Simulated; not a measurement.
# Timings for CH5NSn: ωB97X-V and B97M-V

CH5NSn has 8 atoms, and is taken here with a charge of +1 and with spin multiplicity 2. A run at the B97M-V/def2-TZVPP level (182 basis functions) took 19 s, on 2 threads of an Arm Neoverse V1. Every run below took under a minute.

Neighbour distances: C–N 1.58 Å, Sn–H 2.12 Å. No bond of normal length joins its 6 pieces, which come within 1.28 Å. The geometry need not be a minimum. Single point with forces, computed with an electronic-structure code. Settings: STO-3G (42 functions); unrestricted. ωB97X-V took 30 s on 2 threads of an Arm Neoverse V1. Result: energy −6059.06548 hartree.

Another geometry was used too. Neighbour distances include: Sn–C 1.99 Å, C–N 1.16 Å, Sn–H 1.56 to 1.57 Å, N–H 0.94 Å. The geometry need not be a minimum. Single point, run with an electronic-structure code. Settings: def2-TZVPP (182 functions); unrestricted; core potential. B97M-V took 19 s on 2 threads of an Arm Neoverse V1. Result: energy −309.74076 hartree.

The B97M-V/def2-TZVPP run was launched with `dft run in.yaml --threads 2 --pin off --events-out ev --progress --plain --max-ram 4352MiB`.

Each time is the wall time of a single run on a shared host, where other jobs can slow it. The program was a development build of December 2026, and later builds may differ in speed. Unless noted, its times include a search for a lower state from other starts. Results belong to these settings; their convergence is not shown here.
